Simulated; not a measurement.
# What HF and r²SCAN cost for C2H3MgSi

C2H3MgSi (SMILES [C]1[CH][SiH][MgH]1) has 7 atoms, and is taken here as neutral and with spin multiplicity 2. A run at the r²SCAN-D4/def2-SVP level (79 basis functions) took 6.3 s, on 1 thread of an Arm Neoverse V1. Every run below took under ten seconds.

Neighbour distances include: Mg–Si 2.50 Å, Si–C 2.03 Å, Mg–C 2.16 Å, C–C 1.26 Å. Single points, run with an electronic-structure code. Settings: unrestricted. Each one ran with 1 thread of an Arm Neoverse V1.
- r²SCAN-D4 (def2-SVP, 79 functions; no search from other starts): 6.3 s; energy −567.10898 hartree
- HF (STO-3G, 31 functions): 0.52 s; energy −559.10057 hartree

No ratio is drawn from the two times, since the runs differ in settings. ⟨S²⟩ of the unrestricted determinant reaches 0.91, against 0.75 for a pure spin state.

The r²SCAN-D4/def2-SVP run was launched with `dft run input.yaml --threads 1 --pin off --max-ram 2610MiB --events-out events.jsonl --progress --plain --runs-dir runs`.

Times are wall-clock times, each measured once on a host shared with other jobs, which makes it rough. The program was a development build of December 2026, and later builds may differ in speed. Unless noted, its times include a search for a lower state from other starts. Results belong to these settings; their convergence is not shown here.
